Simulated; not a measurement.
# What HF and r²SCAN cost for C2H3FSi2

C2H3FSi2 has 8 atoms, and is taken here as neutral and with spin multiplicity 1. A run at the r²SCAN-D4/def2-SVP level (93 basis functions) took 2.7 s, on 1 thread of an Arm Neoverse V2. Every run below took under ten seconds.

Neighbour distances include: Si–Si 2.29 Å, Si–F 1.65 Å, Si–C 1.86 Å, C–C 1.20 Å. Single points, run with an electronic-structure code. Each one ran with 1 thread of an Arm Neoverse V2.
- r²SCAN-D4 (def2-SVP, 93 functions; no search from other starts): 2.7 s; energy −756.29971 hartree
- HF (STO-3G, 36 functions): 0.20 s; energy −745.69232 hartree

No ratio is drawn from the two times, since the runs differ in settings.

The r²SCAN-D4/def2-SVP run was launched with `dft run input.yaml --threads 1 --pin off --max-ram 2610MiB --events-out events.jsonl --progress --plain --runs-dir runs`.

Each time is the wall time of a single run on a host shared with other jobs, which makes it rough. The times of the program are those of a development build of December 2026. Unless noted, its times include a search for a lower state from other starts. Results belong to these settings; their convergence is not shown here.
